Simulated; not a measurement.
What PBE and r²SCAN cost for Na2TiSi4O11

The system is a periodic cell of composition Na2TiSi4O11. A run at the r²SCAN level (36 atoms, 3×3×3 k mesh) finished in 69 s, on 1 thread of an Intel Xeon Platinum 8488C (Sapphire Rapids). Every run below took under five minutes.

Cell: 36 atoms, space group I4/m, edges of 8.652 Å, angles of 102°, 102° and 125.7°, 13.01 Å³ per atom. Single points with forces, stress, populations and field gradients, run with an electronic-structure code. Settings: a 3×3×3 k mesh; no spin polarisation. Each one ran with 1 thread of an Intel Xeon Platinum 8488C (Sapphire Rapids).

Method  Basis        Gap (eV)  Pressure (GPa)  Largest force (eV/Å)  Wall time  Notes
PBE     PAW, 420 eV  2.79      −0.3            0.047                 37 s
r²SCAN  PAW, 500 eV  3.09      −5.1            0.370                 69 s       also fields on a grid

No cost ratio is given, since the runs differ in settings.

The r²SCAN run was launched with:
    dft run input.yaml --threads 1 --pin off --max-ram 2560MiB --backend cpu --events-out ev --progress --plain --runs-dir out

Each time is the wall time of a single run on a shared host, where other jobs can slow it. The times of the program are those of a development build of December 2026. Gaps are read on the k mesh, which can miss the band edges. Results belong to these settings; their convergence is not shown here.
